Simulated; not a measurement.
# Timings for C3H5NOSi: HF and r²SCAN

C3H5NOSi has 11 atoms, and is taken here as neutral and with spin multiplicity 1. A run at the r²SCAN-D4/def2-SVP level (113 basis functions) took 2.3 s, on 2 threads of an Arm Neoverse V1.

Neighbour distances include: Si–O 1.70 Å, Si–C 1.89 to 2.24 Å, C–O 1.39 Å, C–N 1.26 Å. Single points, run with an electronic-structure code. Hardware for each run: 2 threads of an Arm Neoverse V1.

| Method | Basis | Energy (hartree) | Wall time | Notes |
| --- | --- | --- | --- | --- |
| r²SCAN-D4 | def2-SVP (113 functions) | −536.31090 | 2.3 s | no search from other starts |
| HF | STO-3G (39 functions) | −528.22483 | 0.20 s |  |

No cost ratio is given, since the runs differ in settings.

The r²SCAN-D4/def2-SVP run was launched with `dft run input.yaml --threads 2 --pin off --max-ram 4350MiB --events-out events.jsonl --progress --plain --runs-dir runs`.

Each time is the wall time of a single run on a shared host, where other jobs can slow it. The times of the program are those of a development build of December 2026. Unless noted, its times include a search for a lower state from other starts. Results belong to these settings; their convergence is not shown here.
